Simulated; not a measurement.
# Timings for MgCdO2: PBE, HSE06 and more

The system is a crystal of composition MgCdO2. A run at the HSE06 level (4 atoms, 6×6×6 k mesh) took 75 s, on 4 threads of an Arm Neoverse V1. Every run below took under five minutes.

Cell: 4 atoms, space group R3m, edges of 5.997 Å, angles of 32.6°, 13.95 Å³ per atom. Single points with forces, stress and bands on a path, run with an electronic-structure code. Settings: no spin polarisation.

| Method | Basis | k mesh | Gap (eV) | Pressure (GPa) | Largest force (eV/Å) | Wall time | Hardware |
| --- | --- | --- | --- | --- | --- | --- | --- |
| PBE | PAW, 420 eV | 8×8×8 | 0.81 | 3.7 | 0.103 | 3.7 s | 2 threads, Arm Neoverse V2 |
| r²SCAN | PAW, 500 eV | 8×8×8 | 1.22 | 0.0 | 0.001 | 11 s | 2 threads, Arm Neoverse V2 |
| HSE06 | PAW, 420 eV | 6×6×6 | 2.17 | 0.0 | 0.136 | 75 s | 4 threads, Arm Neoverse V1 |

No ratio to PBE is drawn for r²SCAN or HSE06, since the runs differ in hardware or settings.

The HSE06 run was launched with `dft run input.yaml --threads 4 --pin off --max-ram 5529MiB --backend cpu --events-out ev --progress --plain --runs-dir out`.

Each time is the wall time of a single run on a host shared with other jobs, which makes it rough. The program was a development build of December 2026, and later builds may differ in speed. Gaps are read on the k mesh, which can miss the band edges. Results belong to these settings; their convergence is not shown here.
